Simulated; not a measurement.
Timings for MnAl31N32: PBEsol and HSE06

The system is a supercell of composition MnAl31N32 with a charge of +2 per cell. A run at the HSE06 level (64 atoms, 1×1×1 shifted k mesh) needed 3.8 min, on 7 threads of an Arm Neoverse V2. Every run below took under five minutes.

Cell: 64 atoms, edges of 8.755 Å, angles of 90°, 10.49 Å³ per atom. Single point with forces, populations and analysis of states, run with an electronic-structure code. Settings: plane waves to 420 eV with PAW; a 1×1×1 shifted k mesh; spin-polarised; symmetry off. HSE06 took 3.8 min on 7 threads of an Arm Neoverse V2. Result: gap 2.83 eV, largest force 0.104 eV/Å, net moment 2.00 μB.

Starting cell: 64 atoms, edges of 8.755 Å, angles of 90°, 10.49 Å³ per atom. Its atoms' positions may differ from those above. Relaxation of the atoms, run with an electronic-structure code. Further output: populations. Settings: plane waves to 420 eV with PAW; a 1×1×1 shifted k mesh; no spin polarisation; symmetry off. PBEsol took 26 s on 7 threads of an Arm Neoverse V2. Result: no gap.

The HSE06 run was launched with:
    dft run in.yaml --threads 7 --pin off --max-ram 13300MiB --runs-dir r --events-out ev --progress --plain

Each time is the wall time of a single run on a shared host, where other jobs can slow it. The program was a development build of December 2026, and later builds may differ in speed. With spin, its times can include a search for a lower state. Gaps lie between the cell's highest filled and lowest empty level on the k mesh. The 1×1×1 mesh is coarse, and a denser one would cost more. The results hold for the settings shown, and need not be converged.
